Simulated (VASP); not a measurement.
# What PBE and HSE06 cost for RaFe3

The system is a crystal of composition RaFe3. A run at the HSE06 level (4 atoms, 6×6×6 k mesh) needed 3.2 h in VASP, with 8 MPI ranks on an Intel Xeon Platinum 8559C (Emerald Rapids).

Cell: 4 atoms, space group Pm-3m, edges of 4.356 Å, angles of 90°, 20.67 Å³ per atom. Single points with populations, computed with VASP 6.6.1. Settings: spin-polarised.

| Method | Basis | k mesh | Gap (eV) | Pressure (GPa) | Net moment (μB) | Wall time | Hardware |
| --- | --- | --- | --- | --- | --- | --- | --- |
| PBE | PAW (Fe, Ra_sv), 600 eV | 8×8×8 | none | −4.4 | 7.61 | 2.4 min | 1 MPI rank, Intel Xeon |
| r²SCAN | PAW (Fe, Ra_sv), 660 eV | 8×8×8 | none | −2.6 | 7.80 | 12 min | 1 MPI rank, Intel Xeon |
| HSE06 | PAW (Fe, Ra_sv), 520 eV | 6×6×6 | none | 3.0 | 8.56 | 3.2 h | 8 MPI ranks, Intel Xeon Platinum 8559C (Emerald Rapids) |

No ratio to PBE is drawn for r²SCAN or HSE06, since the runs differ in hardware or settings. The times of r²SCAN and HSE06 include a first step with PBE, which took 3.8 min and 17 s.

Each step of the HSE06 run was launched with `mpirun -np 8 vasp_std > vasp.out`.

Times are wall-clock times, each measured once on a shared host, where other jobs can slow it. The results hold for the settings shown, and need not be converged.
